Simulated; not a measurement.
# Timings for CH4B2: LDA, CCSD(T) and more

CH4B2 has 7 atoms, and is taken here as neutral and with spin multiplicity 1. A run at the CCSD(T)/def2-TZVPP level (149 basis functions) took 7.0 s, on 2 threads of an AMD EPYC 9B14. Every run below took under ten seconds.

Neighbour distances: B–C 1.46 to 1.60 Å, B–B 1.54 Å, C–H 1.09 to 1.15 Å, B–H 1.18 to 1.43 Å. Single points, run with an electronic-structure code. Each run used 2 threads of an AMD EPYC 9B14.

| Method | Basis | Energy (hartree) | Correlation energy (hartree) | HOMO–LUMO gap (eV) | Dipole (D) | Wall time | Notes |
| --- | --- | --- | --- | --- | --- | --- | --- |
| LDA | def2-TZVPP (149 functions) | −89.19364 | – | 4.42 | – | 0.50 s |  |
| BLYP-D4 | def2-TZVPP (149 functions) | −90.10689 | – | 4.60 | – | 0.85 s |  |
| B97M-V | def2-TZVPP (149 functions) | −90.17831 | – | 5.20 | – | 2.6 s |  |
| r²SCAN-D4 | def2-TZVPP (149 functions) | −90.09038 | – | 5.10 | 2.12 | 1.6 s | also forces |
| BHLYP-D4 | def2-TZVPP (149 functions) | −90.09836 | – | 9.03 | – | 1.0 s |  |
| HSE06-D4 | def2-TZVPP (149 functions) | −90.02219 | – | 6.01 | – | 1.0 s |  |
| PBE0-D4 | def2-TZVPP (149 functions) | −90.02893 | – | 6.80 | – | 0.95 s |  |
| PBE-QIDH | def2-TZVPP (149 functions) | −90.00729 | – | – | – | 1.4 s | 3 frozen orbitals |
| MP2 | def2-QZVPP (291 functions) | −89.89689 | −0.40094 | – | – | 4.7 s | 3 frozen orbitals |
| RPA@PBE | def2-TZVPP (149 functions) | −90.12489 | −0.65649 | – | – | 1.4 s | 3 frozen orbitals |
| CCSD(T) | def2-TZVPP (149 functions) | −89.91477 | −0.42321 | – | – | 7.0 s | 3 frozen orbitals |

At the same numerical settings on the same kind of machine, PBE-QIDH/def2-TZVPP took about 0.57 times as long as B97M-V/def2-TZVPP, RPA@PBE/def2-TZVPP about 0.57 times and CCSD(T)/def2-TZVPP about 2.7 times. A ratio under one can come from fewer iterations or a quieter host. No ratio to B97M-V/def2-TZVPP is drawn for PBE0-D4/def2-TZVPP or MP2/def2-QZVPP, because of different settings or a very short run.

The CCSD(T)/def2-TZVPP run was launched with `dft run in.yaml --threads 2 --pin off --events-out ev --progress --plain --max-ram 4352MiB`.

Each time is the wall time of a single run on a shared host, where other jobs can slow it. The program was a development build of December 2026, and later builds may differ in speed. Unless noted, its times include a search for a lower state from other starts. Results belong to these settings; their convergence is not shown here.
